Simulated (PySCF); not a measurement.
Timings for C7H7N: B97-D and PBE0

C7H7N (SMILES C#CC=CC#CCN) has 15 atoms, and is taken here as neutral and with spin multiplicity 1. An NMR calculation at the PBE0/pcSseg-1 level (171 basis functions) needed 20 s in PySCF, on 1 thread of an Arm Neoverse V1.

Neighbour distances: C–N 1.46 Å, C–C 1.20 to 1.45 Å, N–H 1.02 Å, C–H 1.05 to 1.10 Å. NMR calculations with field gradients, computed with PySCF 2.14.0 (with in-house routines). Settings: pcSseg-1 (171 functions); density fitting. Each one ran with 1 thread of an Arm Neoverse V1.

Method  Mean C shielding (ppm)  Mean H shielding (ppm)  HOMO–LUMO gap (eV)  Wall time  Notes
B97-D   88.8                    28.32                   3.34                23 s       also a triplet excitation
PBE0    90.0                    28.17                   5.12                20 s

No ratio is drawn from the two times, since the runs differ in settings.

Each time is the wall time of a single run on a host shared with other jobs, which makes it rough. The results hold for the settings shown, and need not be converged.
